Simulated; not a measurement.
What RPBE and PBEsol0 cost for VS2

The system is a crystal of composition VS2. A run at the PBEsol0 level (3 atoms, 5×5×3 k mesh) took 3.1 min, on 2 threads of an AMD EPYC 9R14 (Zen 4). Every run below took under five minutes.

Cell: 3 atoms, space group P-3m1, edges of 3.270, 3.270 and 5.933 Å, angles of 90°, 90° and 120°, 18.31 Å³ per atom. Single points with forces, stress and bands on a path, run with an electronic-structure code. Settings: spin-polarised.

Method   Basis        k mesh  Gap (eV)  Pressure (GPa)  Largest force (eV/Å)  Net moment (μB)  Wall time  Hardware                          Notes
RPBE     PAW, 420 eV  9×9×5   none      2.3             0.249                 0.76             4.9 s      2 threads, AMD EPYC 9R14 (Zen 4)  also fields on a grid and band characters
revPBE   PAW, 420 eV  9×9×5   none      1.5             0.222                 0.74             4.8 s      2 threads, AMD EPYC 9R14 (Zen 4)  also fields on a grid and band characters
r²SCAN   PAW, 500 eV  9×9×5   none      0.0             0.025                 1.00             9.4 s      2 threads, AMD EPYC 9R45 (Zen 5)  also band characters
PBEsol0  PAW, 420 eV  5×5×3   1.20      −3.4            0.435                 1.00             3.1 min    2 threads, AMD EPYC 9R14 (Zen 4)

No ratio to RPBE is drawn for r²SCAN or PBEsol0, since the runs differ in hardware or settings.

The PBEsol0 run was launched with:
    dft run input.yaml --threads 2 --pin off --max-ram 5632MiB --backend cpu --events-out ev --progress --plain --runs-dir out

Each time is the wall time of a single run on a shared host, where other jobs can slow it. The program was a development build of December 2026, and later builds may differ in speed. With spin, its times can include a search for a lower state. Gaps are read on the k mesh, which can miss the band edges. Some runs may not have reached the lowest state. The results hold for the settings shown, and need not be converged.
